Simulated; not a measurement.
# How long does r²SCAN take for CH6Ge2Si?

CH6Ge2Si has 10 atoms, and is taken here as neutral and with spin multiplicity 1. A run at the r²SCAN-D4/def2-SVP level (126 basis functions) needed 3.3 s, on 2 threads of an Arm Neoverse V1.

Neighbour distances include: Ge–Ge 2.63 Å, Ge–Si 2.60 Å, Ge–C 2.00 to 2.01 Å, Si–H 1.47 to 1.48 Å. No bond of normal length joins CH5Ge2Si and H, which come within 1.92 Å. Single points, computed with an electronic-structure code. Hardware for each run: 2 threads of an Arm Neoverse V1.

| Method | Basis | Energy (hartree) | Wall time | Notes |
| --- | --- | --- | --- | --- |
| r²SCAN-D4 | def2-SVP (126 functions) | −4484.46694 | 3.3 s | no search from other starts |
| HF | STO-3G (56 functions) | −4429.90057 | 0.42 s |  |

No cost ratio is given, since the runs differ in settings.

The r²SCAN-D4/def2-SVP run was launched with `dft run input.yaml --threads 2 --pin off --max-ram 4350MiB --events-out events.jsonl --progress --plain --runs-dir runs`.

Times are wall-clock times, each measured once on a shared host, where other jobs can slow it. The program was a development build of December 2026, and later builds may differ in speed. Unless noted, its times include a search for a lower state from other starts. The results hold for the settings shown, and need not be converged.
